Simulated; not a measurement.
# Al32SnAs31 at 2 levels of theory: results, times and hardware

The system is a supercell of composition Al32SnAs31 with a charge of +1 per cell. A run at the HSE06 level (64 atoms, 1×1×1 shifted k mesh) finished in 46 s, on one NVIDIA GB200 GPU and 8 threads of an Arm Neoverse V2.

Cell: 64 atoms, edges of 11.348 Å, angles of 90°, 22.83 Å³ per atom. Single point with forces, populations and analysis of states, computed with an electronic-structure code. Settings: plane waves to 420 eV with PAW; a 1×1×1 shifted k mesh; spin-polarised; symmetry off. HSE06 took 46 s on one NVIDIA GB200 GPU and 8 threads of an Arm Neoverse V2. Result: largest force 0.253 eV/Å.

At one k point in this cell, the results of HSE06 may be off.

Starting cell: 64 atoms, edges of 11.348 Å, angles of 90°, 22.83 Å³ per atom. Its atoms' positions may differ from those above. Relaxation of the atoms, run with an electronic-structure code. Further output: populations. Settings: plane waves to 420 eV with PAW; a 1×1×1 shifted k mesh; no spin polarisation; symmetry off. PBEsol took 12 s on one NVIDIA GB300 GPU and 8 threads of an Arm Neoverse V2. Result: gap 0.17 eV.

The HSE06 run was launched with `dft run in.yaml --threads 8 --pin off --max-ram 118750MiB --runs-dir r --events-out ev --progress --plain --backend cuda --devices 0, --max-vram 170GiB`.

Each time is the wall time of a single run on a shared host, where other jobs can slow it. Other jobs may have used the GPU too. The program was a development build of December 2026, and later builds may differ in speed. With spin, its times can include a search for a lower state. Gaps lie between the cell's highest filled and lowest empty level on the k mesh. The results hold for the settings shown, and need not be converged.
